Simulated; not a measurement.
C5H8ClFO at 3 levels of theory: results, times and hardware

C5H8ClFO (SMILES CC1COC(F)C1Cl) has 16 atoms, and is taken here as neutral and with spin multiplicity 1. A run at the CCSD(T)/def2-SVP level (156 basis functions) took 57 s, on 4 threads of an Arm Neoverse V1.

Neighbour distances include: C–Cl 1.77 Å, C–F 1.37 Å, C–O 1.37 to 1.43 Å, C–C 1.51 to 1.53 Å. Single points, computed with an electronic-structure code. Hardware for each run: 4 threads of an Arm Neoverse V1.

Method   Basis                       Energy (hartree)  Correlation energy (hartree)  Wall time  Notes
MP2      def2-TZVPP (371 functions)  −829.46945        −1.51282                      12 s       12 frozen orbitals
CCSD(T)  def2-SVP (156 functions)    −828.66373        −1.29379                      57 s       12 frozen orbitals

No ratio is drawn from the two times, since the runs differ in settings.

Another geometry was used too. Neighbour distances include: C–Cl 1.77 Å, C–F 1.38 Å, C–O 1.37 to 1.44 Å, C–C 1.52 to 1.54 Å. Single point, run with an electronic-structure code. Settings: def2-SVP (156 functions); no search from other starts. r²SCAN-D4 took 2.4 s on 4 threads of an Arm Neoverse V1. Result: energy −829.96796 hartree.

The CCSD(T)/def2-SVP run was launched with:
    dft run input.yaml --threads 4 --pin off --max-ram 7830MiB --events-out events.jsonl --progress --plain --runs-dir runs

Times are wall-clock times, each measured once on a shared host, where other jobs can slow it. The program was a development build of December 2026, and later builds may differ in speed. Unless noted, its times include a search for a lower state from other starts. Results belong to these settings; their convergence is not shown here.
